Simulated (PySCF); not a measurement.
# The cost of calculations on CH7BCl2Si2

CH7BCl2Si2 (SMILES [SiH3]C[SiH2]B(Cl)Cl) has 13 atoms, and is taken here as neutral and with spin multiplicity 1. An NMR calculation at the ωB97X-D/ANO-RCC-VDZP level (135 basis functions) took 67 s in PySCF, on 1 thread of an Arm Neoverse N1.

Neighbour distances include: B–Cl 1.72 Å, Si–C 1.90 to 1.91 Å, B–Si 1.99 Å, Si–H 1.46 to 1.47 Å. NMR calculations, run with PySCF 2.14.0 (with in-house routines). Settings: density fitting. Each run used 1 thread of an Arm Neoverse N1.
- KT2 (pcSseg-1, 165 functions): 37 s; mean C shielding 199.1 ppm, mean H shielding 28.70 ppm, HOMO–LUMO gap 4.16 eV
- ωB97X-D (ANO-RCC-VDZP, 135 functions; also field gradients): 67 s; mean C shielding 203.1 ppm, mean H shielding 29.05 ppm, HOMO–LUMO gap 9.77 eV

No cost ratio is given, since the runs differ in settings.

Times are wall-clock times, each measured once on a host shared with other jobs, which makes it rough. Results belong to these settings; their convergence is not shown here.
